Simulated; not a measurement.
# What PBE and PBE0 cost for Nb3S3

Nb3S3 has 6 atoms, and is taken here with a charge of −1 and with spin multiplicity 1. A run at the PBE0-D4/def2-TZVPD level (258 basis functions) took 7.0 s, on 4 threads of an Intel Xeon 6975P-C (Granite Rapids). Every run below took under ten seconds.

Neighbour distances: Nb–Nb 2.38 to 2.89 Å, Nb–S 2.31 to 2.56 Å. Single points, run with an electronic-structure code. Settings: def2-TZVPD (258 functions); no search from other starts; core potential. Hardware for each run: 4 threads of an Intel Xeon 6975P-C (Granite Rapids).
- PBE-D4 (started from an earlier run): 3.9 s; energy −1365.42736 hartree, HOMO–LUMO gap 0.27 eV
- r²SCAN-D4 (started from an earlier run): 7.0 s; energy −1365.83979 hartree, HOMO–LUMO gap 0.42 eV
- PBE0-D4: 7.0 s; energy −1365.36665 hartree, HOMO–LUMO gap 1.65 eV

No ratio to PBE-D4 is drawn for r²SCAN-D4 or PBE0-D4, because of different settings or a start from an earlier run. The highest filled level lies above zero in at least one run, where the extra charge is then held only by the finite basis.

The PBE0-D4 run was launched with `dft run in.yaml --threads 4 --pin off --events-out ev --progress --plain --max-ram 4787MiB`.

Each time is the wall time of a single run on a shared host, where other jobs can slow it. The program was a development build of December 2026, and later builds may differ in speed. The results hold for the settings shown, and need not be converged.
